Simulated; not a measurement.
# How long does r²SCAN take for In2H?

The system is a crystal of composition In2H. A relaxation of cell and atoms at the r²SCAN level (3 atoms, 8×8×6 k mesh) needed 4.5 min, on 1 thread of an Intel Xeon at 2.7 GHz. Every run below took under five minutes.

Starting cell: 3 atoms, space group C2/m, edges of 2.539, 2.539 and 4.237 Å, angles of 96°, 96° and 67.1°, 8.32 Å³ per atom. Relaxation of cell and atoms, computed with an electronic-structure code. Settings: plane waves to 500 eV with PAW; an 8×8×6 k mesh; no spin polarisation. r²SCAN took 4.5 min on 1 thread of an Intel Xeon at 2.7 GHz. Result: relaxed volume 20.03 Å³/atom, no gap.

Starting cell: 3 atoms, space group C2/m, edges of 2.518, 2.518 and 4.215 Å, angles of 96.1°, 96.1° and 67.4°, 8.16 Å³ per atom. Relaxation of cell and atoms, computed with an electronic-structure code. Settings: plane waves to 420 eV with PAW; an 8×8×6 k mesh; no spin polarisation. PBEsol took 53 s on 1 thread of an Arm Neoverse V2. Result: relaxed volume 18.57 Å³/atom, no gap.

The r²SCAN run was launched with `dft run input.yaml --threads 1 --pin off --max-ram 2560MiB --backend cpu --events-out ev --progress --plain --runs-dir out`.

Times are wall-clock times, each measured once on a host shared with other jobs, which makes it rough. The program was a development build of December 2026, and later builds may differ in speed. The results hold for the settings shown, and need not be converged.
